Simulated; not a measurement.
# What PBE and r²SCAN cost for MnCu3

The system is a crystal of composition MnCu3. A relaxation of cell and atoms at the r²SCAN level (8 atoms, 8×8×8 k mesh) finished in 5.6 min, on 1 thread of an Intel Xeon Platinum 8488C (Sapphire Rapids). Every run below took under ten minutes.

Starting cell: 8 atoms, space group Pm-3n, edges of 4.657 Å, angles of 90°, 12.63 Å³ per atom. Relaxations of cell and atoms, computed with an electronic-structure code. Further output: populations. Settings: an 8×8×8 k mesh; spin-polarised.
- PBE (plane waves to 420 eV with PAW): 7.4 min on 1 thread of an AMD EPYC (Zen 3); relaxed volume 12.77 Å³/atom, no gap, net moment 7.97 μB
- r²SCAN (plane waves to 500 eV with PAW): 5.6 min on 1 thread of an Intel Xeon Platinum 8488C (Sapphire Rapids); relaxed volume 12.43 Å³/atom, no gap, net moment 8.04 μB

No cost ratio is given, since the runs differ in hardware and settings.

The r²SCAN run was launched with `dft run input.yaml --threads 1 --pin off --max-ram 3072MiB --backend cpu --events-out ev --progress --plain --runs-dir out`.

Times are wall-clock times, each measured once on a host shared with other jobs, which makes it rough. The times of the program are those of a development build of December 2026. With spin, its times can include a search for a lower state. Some runs may not have reached the lowest state. Results belong to these settings; their convergence is not shown here.
